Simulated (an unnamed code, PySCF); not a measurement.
Si2H5: results and run times by method

Si2H5 has 7 atoms, and is taken here as neutral and with spin multiplicity 4, which need not be its ground state. A run at the CCSDT(Q)/cc-pVDZ level (61 basis functions) needed 6.5 s in the unnamed code, on one NVIDIA H100 GPU and 2 threads of an AMD EPYC 7R13 (Zen 3).

Neighbour distances: Si–Si 2.33 Å, Si–H 1.49 Å. Single points, computed with the unnamed code. Settings: cc-pVDZ (61 functions); unrestricted.

Method    Energy (hartree)  Correlation energy (hartree)  Wall time  Hardware                                            Notes
PBE       −581.37103        –                             11 s       1 thread, AMD EPYC 7R13 (Zen 3)
B97M-V    −581.52505        –                             26 s       1 thread, AMD EPYC 7R13 (Zen 3)
r²SCAN    −581.62594        –                             21 s       1 thread, AMD EPYC 7R13 (Zen 3)
HF        −580.47932        –                             1.7 s      1 thread, AMD EPYC 7R13 (Zen 3)
B3LYP     −581.71760        –                             4.8 s      1 thread, AMD EPYC 7R13 (Zen 3)
PBE0      −581.43085        –                             2.8 s      1 thread, AMD EPYC 7R13 (Zen 3)
ωB97M-V   −581.59663        –                             25 s       1 thread, AMD EPYC 7R13 (Zen 3)
B2PLYP    −581.40030        –                             3.0 s      1 thread, AMD EPYC 7R13 (Zen 3)                     10 frozen orbitals
RPA@PBE   −580.86520        −0.41777                      13 s       1 thread, AMD EPYC 7R13 (Zen 3)                     10 frozen orbitals
CCSD(T)   −580.71598        −0.23666                      16 s       1 thread, AMD EPYC 7R13 (Zen 3)                     10 frozen orbitals
CCSDT(Q)  −580.71872        −0.23939                      6.5 s      1 × NVIDIA H100 + 2 threads, AMD EPYC 7R13 (Zen 3)  10 frozen orbitals

No ratio to PBE is drawn for the higher levels, because of different hardware or searches for a lower state. CCSDT(Q) lies 2.74 millihartree below CCSD(T).

Another geometry was used too. Neighbour distances: Si–Si 2.32 Å, Si–H 1.49 Å. Single points, run with PySCF 2.14.0. Settings: STO-3G (23 functions); unrestricted. Hardware for each run: 1 thread of an Arm Neoverse V2.

Method   Energy (hartree)  Correlation energy (hartree)  Dipole (D)  Notes
PBE      −574.51809        –                             0.57
r²SCAN   −574.80420        –                             0.66
PBE0     −574.60997        –                             0.60
B2PLYP   −574.54556        –                             –           10 frozen orbitals
MP2      −573.77910        −0.06224                      –           10 frozen orbitals
CISD     −573.80979        −0.09293                      –           10 frozen orbitals
CCSD(T)  −573.81631        −0.09945                      –           10 frozen orbitals
CCSDT    −573.81685        −0.10000                      –           10 frozen orbitals

CCSDT lies 0.54 millihartree below CCSD(T).

The CCSDT(Q)/cc-pVDZ run was launched with:
    dft run in.yaml --threads 2 --pin off --events-out ev --progress --plain --max-ram 16896MiB --backend cuda --devices 0, --max-vram 18GiB

Each time is the wall time of a single run on a shared host, where other jobs can slow it. Other jobs may have used the GPU too. The times of the unnamed code are those of a development build of December 2026. Unless noted, its times include a search for a lower state from other starts. Results belong to these settings; their convergence is not shown here.
